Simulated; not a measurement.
# Timings for C4H6BNS: r²SCAN, CCSD(T) and more

C4H6BNS (SMILES Bc1cc(S)c[nH]1) has 13 atoms, and is taken here as neutral and with spin multiplicity 1. A run at the CCSD(T)/def2-SVP level (132 basis functions) needed 9.3 s, on 2 threads of an Intel Xeon 6975P-C (Granite Rapids). Every run below took under ten seconds.

Neighbour distances include: C–S 1.78 Å, C–N 1.35 to 1.40 Å, C–C 1.40 to 1.41 Å, B–C 1.51 Å. Single points, run with an electronic-structure code. Hardware for each run: 2 threads of an Intel Xeon 6975P-C (Granite Rapids).
- MP2 (def2-TZVPP, 312 functions; 11 frozen orbitals): 9.3 s; energy −632.81980 hartree, correlation energy −1.11387 hartree
- CCSD(T) (def2-SVP, 132 functions; 11 frozen orbitals): 9.3 s; energy −632.30283 hartree, correlation energy −0.99199 hartree

No cost ratio is given, since the runs differ in settings.

Another geometry was used too. Neighbour distances include: C–S 1.76 Å, C–N 1.34 to 1.38 Å, C–C 1.38 to 1.40 Å, B–C 1.51 Å. Single point, run with an electronic-structure code. Settings: def2-SVP (132 functions); no search from other starts. r²SCAN-D4 took 1.5 s on 2 threads of an Intel Xeon 6975P-C (Granite Rapids). Result: energy −633.34907 hartree, HOMO–LUMO gap 3.06 eV.

The CCSD(T)/def2-SVP run was launched with `dft run input.yaml --threads 2 --pin off --max-ram 5220MiB --events-out events.jsonl --progress --plain --runs-dir runs`.

Each time is the wall time of a single run on a shared host, where other jobs can slow it. The times of the program are those of a development build of December 2026. Unless noted, its times include a search for a lower state from other starts. Results belong to these settings; their convergence is not shown here.
